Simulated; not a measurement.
TiSi15C15 at 4 levels of theory: results, times and hardware

The system is a supercell of composition TiSi15C15. A run at the HSE06 level (31 atoms, 1×1×1 shifted k mesh) finished in 15 s, on 8 threads of an Intel Xeon Platinum 8259CL (Cascade Lake). Every run below took under a minute.

Cell: 31 atoms, edges of 7.586 Å, angles of 109.5°, 10.84 Å³ per atom. Single points with forces, run with an electronic-structure code. Settings: no spin polarisation. Each run used 8 threads of an Intel Xeon Platinum 8259CL (Cascade Lake).

Method  Basis                         k mesh         Gap (eV)  Largest force (eV/Å)  Wall time
LDA     PAW (an earlier set), 420 eV  1×1×1 shifted  0.54      0.263                 1.7 s
PBE     PAW (an earlier set), 420 eV  2×2×2 shifted  0.29      0.383                 3.5 s
r²SCAN  PAW (an earlier set), 500 eV  1×1×1 shifted  0.73      0.190                 3.8 s
HSE06   PAW (an earlier set), 420 eV  1×1×1 shifted  –         0.277                 15 s

At the same numerical settings on the same kind of machine, HSE06 took about 8.7 times as long as LDA. No ratio to LDA is drawn for r²SCAN, since the runs differ in settings. At one k point in this cell, the results of HSE06 may be off.

The HSE06 run was launched with:
    dft run input.yaml --threads 8 --pin off --max-ram 18841MiB --backend cpu --events-out ev --progress --plain --runs-dir out

Times are wall-clock times, each measured once on a shared host, where other jobs can slow it. The program was a development build of December 2026, and later builds may differ in speed. Gaps lie between the cell's highest filled and lowest empty level on the k mesh. The 1×1×1 mesh is coarse, and a denser one would cost more. The results hold for the settings shown, and need not be converged.
